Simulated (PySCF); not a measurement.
# C3H5O2 at 3 levels of theory: results, times and hardware

C3H5O2 (SMILES O=CCC=[OH+]) has 10 atoms, and is taken here with a charge of +1 and with spin multiplicity 1. A run at the PBE0-D3(BJ)/jun-cc-pV(T+d)Z level (265 basis functions) finished in 11 s in PySCF, on 1 thread of an AMD EPYC 7B13 (Zen 3).

Neighbour distances: C–O 1.19 to 1.26 Å, C–C 1.45 to 1.56 Å, O–H 0.98 Å, C–H 1.10 to 1.11 Å. Single points, computed with PySCF 2.14.0 (with in-house routines). Settings: density fitting. Each run used 1 thread of an AMD EPYC 7B13 (Zen 3).

| Method | Basis | Energy (hartree) | HOMO–LUMO gap (eV) | Wall time |
| --- | --- | --- | --- | --- |
| BLYP-D3(BJ) | def2-TZVP (185 functions) | −267.49872 | 1.90 | 16 s |
| HF | def2-TZVP (185 functions) | −266.04731 | 12.69 | 1.9 s |
| PBE0-D3(BJ) | def2-TZVP (185 functions) | −267.25432 | 4.35 | 6.3 s |
| PBE0-D3(BJ) | jun-cc-pV(T+d)Z (265 functions) | −267.24820 | 4.35 | 11 s |

With matching settings and hardware, PBE0-D3(BJ)/def2-TZVP took about 0.39 times as long as BLYP-D3(BJ)/def2-TZVP. A ratio under one can come from fewer iterations or a quieter host. No ratio to BLYP-D3(BJ)/def2-TZVP is drawn for PBE0-D3(BJ)/jun-cc-pV(T+d)Z, since the runs differ in settings.

Each time is the wall time of a single run on a host shared with other jobs, which makes it rough. The results hold for the settings shown, and need not be converged.
